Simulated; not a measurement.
# Timings for Al2H6O6: PBE, CCSD(T) and more

Al2H6O6 has 14 atoms, and is taken here as neutral and with spin multiplicity 1. A run at the CCSD(T)/def2-SVP level (150 basis functions) took 39 s, on 4 threads of an Intel Xeon Platinum 8259CL (Cascade Lake), building on an earlier run.

Neighbour distances include: Al–Al 2.83 Å, Al–O 1.70 to 1.88 Å, O–O 1.45 Å, Al–H 1.58 Å. Single points, run with an electronic-structure code. Settings: no search from other starts. Each run used 4 threads of an Intel Xeon Platinum 8259CL (Cascade Lake).

| Method | Basis | Energy (hartree) | Correlation energy (hartree) | HOMO–LUMO gap (eV) | Dipole (D) | Wall time | Notes |
| --- | --- | --- | --- | --- | --- | --- | --- |
| LDA | def2-TZVP (296 functions) | −934.97642 | – | 4.55 | – | 3.0 s | started from an earlier run |
| PBE-D4 | def2-TZVP (296 functions) | −939.55986 | – | 4.69 | – | 4.8 s | started from an earlier run |
| r²SCAN | aug-cc-pVDZ (246 functions) | −939.87042 | – | – | 2.62 | 13 s | also forces |
| HF | def2-TZVP (296 functions) | −936.98871 | – | 14.46 | – | 6.5 s | started from an earlier run |
| LC-ωPBE | def2-TZVP (296 functions) | −939.87456 | – | 12.97 | – | 6.0 s | started from an earlier run |
| PBE0-D4 | def2-TZVP (296 functions) | −939.59595 | – | 7.83 | – | 10 s | started from an earlier run |
| B2PLYP | def2-TZVP (296 functions) | −939.78543 | – | – | – | 14 s | 16 frozen orbitals; started from an earlier run |
| MP2 | def2-TZVP (296 functions) | −938.58241 | −1.59369 | – | – | 9.0 s | 16 frozen orbitals; started from an earlier run |
| RPA@PBE | def2-TZVP (296 functions) | −939.32016 | −2.43102 | – | – | 13 s | 16 frozen orbitals; started from an earlier run |
| CCSD(T) | def2-SVP (150 functions) | −937.57627 | −1.32561 | – | – | 39 s | 16 frozen orbitals; started from an earlier run |

No ratio to PBE-D4/def2-TZVP is drawn for the higher levels, because of different settings or a start from an earlier run.

The CCSD(T)/def2-SVP run was launched with `dft run in.yaml --threads 4 --pin off --events-out ev --progress --plain --max-ram 8704MiB`.

Times are wall-clock times, each measured once on a shared host, where other jobs can slow it. The program was a development build of December 2026, and later builds may differ in speed. Results belong to these settings; their convergence is not shown here.
